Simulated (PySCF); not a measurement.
# What CAM-B3LYP and PBE0 cost for C5H10N2OSi

C5H10N2OSi (SMILES COC1(C#N)CCN[SiH2]1) has 19 atoms, and is taken here as neutral and with spin multiplicity 1. An NMR calculation at the PBE0/pcSseg-1 level (210 basis functions) finished in 1.9 min in PySCF, on 1 thread of an Intel Xeon at 2.5 GHz. Every run below took under five minutes.

Neighbour distances include: Si–N 1.73 Å, Si–C 1.93 Å, C–O 1.40 to 1.41 Å, C–N 1.16 to 1.45 Å. NMR calculations, computed with PySCF 2.14.0 (with in-house routines). Settings: pcSseg-1 (210 functions); density fitting. Each one ran with 1 thread of an Intel Xeon at 2.5 GHz.

| Method | Mean C shielding (ppm) | Mean H shielding (ppm) | HOMO–LUMO gap (eV) | Wall time | Notes |
| --- | --- | --- | --- | --- | --- |
| CAM-B3LYP | 117.9 | 28.34 | 9.65 | 2.2 min |  |
| PBE0 | 120.1 | 28.24 | 7.21 | 1.9 min | also field gradients |

No ratio is drawn from the two times, since the runs differ in settings.

Each time is the wall time of a single run on a host shared with other jobs, which makes it rough. The results hold for the settings shown, and need not be converged.
